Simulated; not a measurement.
Timings for C8H8: PBE, B3LYP and more

C8H8 (SMILES C#C.c1ccccc1) has 16 atoms, and is taken here as neutral and with spin multiplicity 1. A geometry optimisation at the B3LYP-D4/def2-TZVP level (296 basis functions) needed 3.8 min, on 4 threads of an Intel Xeon at 2.5 GHz (Skylake/Cascade Lake). Every run below took under five minutes.

Neighbour distances at the start: C–C 1.22 to 1.41 Å, C–H 1.08 to 1.10 Å. No bond of normal length joins C2H2 and C6H6, which come within 2.70 Å. Geometry optimisations, computed with an electronic-structure code.

Method     Basis                      Energy (hartree)  Dipole (D)  Wall time  Hardware
PBE-D4     def2-SVP (152 functions)   −308.95396        0.54        2.3 min    4 threads, AMD EPYC (Zen 3)
r²SCAN-D4  def2-TZVP (296 functions)  −309.50318        0.50        4.4 min    4 threads, Intel Xeon at 2.5 GHz (Skylake/Cascade Lake)
HF         6-31G* (136 functions)     −307.52329        0.39        3.2 min    4 threads, AMD EPYC (Zen 3)
B3LYP-D4   def2-TZVP (296 functions)  −309.72563        0.49        3.8 min    4 threads, Intel Xeon at 2.5 GHz (Skylake/Cascade Lake)
PBE0-D4    def2-TZVP (296 functions)  −309.31625        0.53        2.3 min    4 threads, virtual AMD Turin (Zen 5)

No ratio to PBE-D4/def2-SVP is drawn for r²SCAN-D4/def2-TZVP, B3LYP-D4/def2-TZVP or PBE0-D4/def2-TZVP, since the runs differ in hardware and settings.

The B3LYP-D4/def2-TZVP run was launched with:
    dft run input.yaml --threads 4 --pin off --max-ram 10240MiB --backend cpu --events-out ev --progress --plain --runs-dir out

Each time is the wall time of a single run on a host shared with other jobs, which makes it rough. The times of the program are those of a development build of December 2026. Unless noted, its times include a search for a lower state from other starts. Results belong to these settings; their convergence is not shown here.
